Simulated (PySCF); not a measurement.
# How long does B3LYP take for C6H9O3?

C6H9O3 (SMILES CC(=O)C=C([O-])CCO) has 18 atoms, and is taken here with a charge of −1 and with spin multiplicity 1. A TDDFT calculation at the B3LYP/def2-SVPD level (261 basis functions) finished in 43 s in PySCF, on 1 thread of an Arm Neoverse V2.

Neighbour distances: C–O 1.24 to 1.40 Å, C–C 1.41 to 1.54 Å, O–H 0.99 Å, C–H 1.10 to 1.12 Å. TDDFT calculation with polarisability, computed with PySCF 2.14.0 (with in-house routines). Settings: def2-SVPD (261 functions); density fitting; continuum solvent, acetonitrile. B3LYP (6 singlets) took 43 s on 1 thread of an Arm Neoverse V2. Result: lowest singlet excitation 4.34 eV, HOMO–LUMO gap 5.07 eV.

The geometry is the same as above. NMR calculation, run with PySCF 2.14.0 (with in-house routines). Settings: pcSseg-1 (198 functions); density fitting; continuum solvent, methanol. PBE0 took 24 s on 1 thread of an Arm Neoverse V2. Result: mean C shielding 80.4 ppm, mean H shielding 27.75 ppm, HOMO–LUMO gap 5.60 eV.

Each time is the wall time of a single run on a shared host, where other jobs can slow it. Results belong to these settings; their convergence is not shown here.
